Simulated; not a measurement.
# Si2NH11O at 12 levels of theory: results, times and hardware

Si2NH11O has 15 atoms, and is taken here as neutral and with spin multiplicity 1. A run at the CCSD(T)/def2-TZVPP level (300 basis functions) needed 2.4 min, on 8 threads of an Arm Neoverse V2. Every run below took under five minutes.

Neighbour distances include: Si–Si 2.34 Å, Si–O 1.67 Å, Si–H 1.49 to 1.50 Å, O–H 0.96 Å. No bond of normal length joins Si2H6O, H2 and NH3, which come within 2.29 Å. The geometry need not be a minimum. Single points, computed with an electronic-structure code. Hardware for each run: 8 threads of an Arm Neoverse V2.

| Method | Basis | Energy (hartree) | Correlation energy (hartree) | HOMO–LUMO gap (eV) | Wall time | Notes |
| --- | --- | --- | --- | --- | --- | --- |
| BLYP-D4 | def2-TZVPP (300 functions) | −715.62455 | – | – | 1.4 s |  |
| PBE-D4 | def2-TZVPP (300 functions) | −715.19994 | – | – | 1.4 s |  |
| B97M-V | def2-TZVPP (300 functions) | −715.48212 | – | – | 6.0 s |  |
| r²SCAN-D4 | def2-TZVPP (300 functions) | −715.53678 | – | – | 2.5 s |  |
| HF | STO-3G (39 functions) | −705.11748 | – | – | 0.10 s |  |
| B3LYP-D4 | def2-TZVPP (300 functions) | −715.73895 | – | – | 1.9 s |  |
| PBE0-D4 | def2-TZVPP (300 functions) | −715.26914 | – | 7.22 | 1.9 s |  |
| ωB97M-V | def2-TZVPP (300 functions) | −715.53917 | – | – | 5.5 s |  |
| B2PLYP | def2-TZVPP (300 functions) | −715.31625 | – | – | 3.8 s | 12 frozen orbitals |
| MP2 | def2-QZVPP (584 functions) | −714.52410 | −0.83099 | – | 17 s | 12 frozen orbitals |
| RPA@PBE | def2-TZVPP (300 functions) | −714.97012 | −1.36167 | – | 3.9 s | 12 frozen orbitals |
| CCSD(T) | def2-TZVPP (300 functions) | −714.53171 | −0.86384 | – | 2.4 min | 12 frozen orbitals |

On like hardware and at like settings, B2PLYP/def2-TZVPP took about 2.8 times as long as PBE-D4/def2-TZVPP, RPA@PBE/def2-TZVPP about 2.9 times and CCSD(T)/def2-TZVPP about 110 times. No ratio to PBE-D4/def2-TZVPP is drawn for MP2/def2-QZVPP, since the runs differ in settings.

The CCSD(T)/def2-TZVPP run was launched with `dft run in.yaml --threads 8 --pin off --events-out ev --progress --plain --max-ram 19148MiB`.

Times are wall-clock times, each measured once on a shared host, where other jobs can slow it. The program was a development build of December 2026, and later builds may differ in speed. Unless noted, its times include a search for a lower state from other starts. Results belong to these settings; their convergence is not shown here.
